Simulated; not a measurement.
# SbO2F: results and run times by method

The system is a crystal of composition SbO2F. A relaxation of cell and atoms at the r²SCAN+rVV10 level (8 atoms, 6×6×8 k mesh) took 2.1 min, on 4 threads of an Arm Neoverse V1. Every run below took under five minutes.

Starting cell: 8 atoms, space group Cmcm, edges of 10.692, 10.692 and 3.209 Å, angles of 90°, 90° and 159.9°, 15.78 Å³ per atom. Relaxation of cell and atoms, run with an electronic-structure code. Settings: plane waves to 500 eV with PAW; a 6×6×8 k mesh; no spin polarisation. r²SCAN+rVV10 took 2.1 min on 4 threads of an Arm Neoverse V1. Result: relaxed volume 14.26 Å³/atom, no gap.

Starting cell: 8 atoms, space group Cmcm, edges of 7.727, 7.727 and 3.615 Å, angles of 90°, 90° and 152.5°, 12.44 Å³ per atom. Relaxation of cell and atoms, computed with an electronic-structure code. Settings: plane waves to 420 eV with PAW; a 6×6×6 k mesh; no spin polarisation. PBEsol took 3.0 min on 4 threads of an Arm Neoverse V1. Result: relaxed volume 15.78 Å³/atom, no gap.

The r²SCAN+rVV10 run was launched with `dft run input.yaml --threads 4 --pin off --max-ram 4608MiB --backend cpu --events-out ev --progress --plain --runs-dir out`.

Times are wall-clock times, each measured once on a host shared with other jobs, which makes it rough. The program was a development build of December 2026, and later builds may differ in speed. Results belong to these settings; their convergence is not shown here.
